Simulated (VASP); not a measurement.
# ScHf: results and run times by method

The system is a crystal of composition ScHf. A relaxation of cell and atoms at the r²SCAN-D4 level (2 atoms, 11×11×6 k mesh) finished in 9.0 min in VASP, with 1 MPI rank on a virtual AMD Turin.

Starting cell: 2 atoms, space group P-6m2, edges of 3.240, 3.240 and 5.104 Å, angles of 90°, 90° and 120°, 23.20 Å³ per atom. Relaxations of cell and atoms, run with VASP 6.6.1. Settings: plane waves to 600 eV with PAW (Hf_pv, Sc_sv); no spin polarisation.

| Method | k mesh | Relaxed volume (Å³/atom) | Gap (eV) | Wall time | Hardware |
| --- | --- | --- | --- | --- | --- |
| LDA | 11×11×6 | 21.40 | none | 3.2 min | 1 MPI rank, virtual AMD Turin |
| PBEsol | 12×12×8 | 22.23 | none | 2.3 min | 1 MPI rank, AMD EPYC 9R45 (Zen 5) |
| r²SCAN-D4 | 11×11×6 | 23.06 | none | 9.0 min | 1 MPI rank, virtual AMD Turin |

No ratio to LDA is drawn for r²SCAN-D4, because of possibly different numbers of steps. The cell relaxes to 23.06 Å³ per atom with r²SCAN-D4, against 21.40 with LDA. The time of r²SCAN-D4 includes a first step with PBE, which took 61 s. A busy host probably lengthened the runs of LDA and r²SCAN-D4.

Each step of the r²SCAN-D4 run was launched with `mpirun -np 1 vasp_std > vasp.out`.

Times are wall-clock times, each measured once on a shared host, where other jobs can slow it. Results belong to these settings; their convergence is not shown here.
